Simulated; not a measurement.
# Timings for BSi2NH8: PBE, CCSD(T) and more

BSi2NH8 has 12 atoms, and is taken here as neutral and with spin multiplicity 1. A run at the CCSD(T)/def2-TZVPP level (258 basis functions) finished in 78 s, on 4 threads of an Arm Neoverse V2. Every run below took under five minutes.

Neighbour distances include: Si–N 1.87 Å, B–Si 1.96 to 1.99 Å, B–N 1.61 Å, Si–H 1.49 to 1.50 Å. Single points, computed with an electronic-structure code. Each one ran with 4 threads of an Arm Neoverse V2.

| Method | Basis | Energy (hartree) | Correlation energy (hartree) | HOMO–LUMO gap (eV) | Dipole (D) | Wall time | Notes |
| --- | --- | --- | --- | --- | --- | --- | --- |
| PBE-D4 | def2-TZVPP (258 functions) | −663.02848 | – | 4.17 | 3.54 | 2.2 s | also forces |
| r²SCAN-D4 | def2-TZVPP (258 functions) | −663.33845 | – | 4.63 | 3.58 | 4.2 s | also forces |
| B3LYP-D4 | def2-TZVPP (258 functions) | −663.50992 | – | 5.61 | 3.51 | 3.9 s | also forces |
| PBE0-D4 | def2-TZVPP (258 functions) | −663.10051 | – | 6.02 | – | 2.5 s |  |
| ωB97X-V | def2-TZVPP (258 functions) | −663.32686 | – | 10.21 | – | 6.5 s |  |
| B2PLYP | def2-TZVPP (258 functions) | −663.11790 | – | – | – | 5.0 s | 12 frozen orbitals |
| MP2 | def2-QZVPP (494 functions) | −662.34280 | −0.63167 | – | – | 21 s | 12 frozen orbitals |
| CCSD(T) | def2-TZVPP (258 functions) | −662.36451 | −0.67506 | – | – | 78 s | 12 frozen orbitals |

At the same numerical settings on the same kind of machine, r²SCAN-D4/def2-TZVPP took about 1.8 times as long as PBE-D4/def2-TZVPP, and B3LYP-D4/def2-TZVPP about 1.7 times. No ratio to PBE-D4/def2-TZVPP is drawn for the other higher levels, since the runs differ in settings.

The CCSD(T)/def2-TZVPP run was launched with `dft run in.yaml --threads 4 --pin off --events-out ev --progress --plain --max-ram 10444MiB`.

Each time is the wall time of a single run on a shared host, where other jobs can slow it. The program was a development build of December 2026, and later builds may differ in speed. Unless noted, its times include a search for a lower state from other starts. Results belong to these settings; their convergence is not shown here.
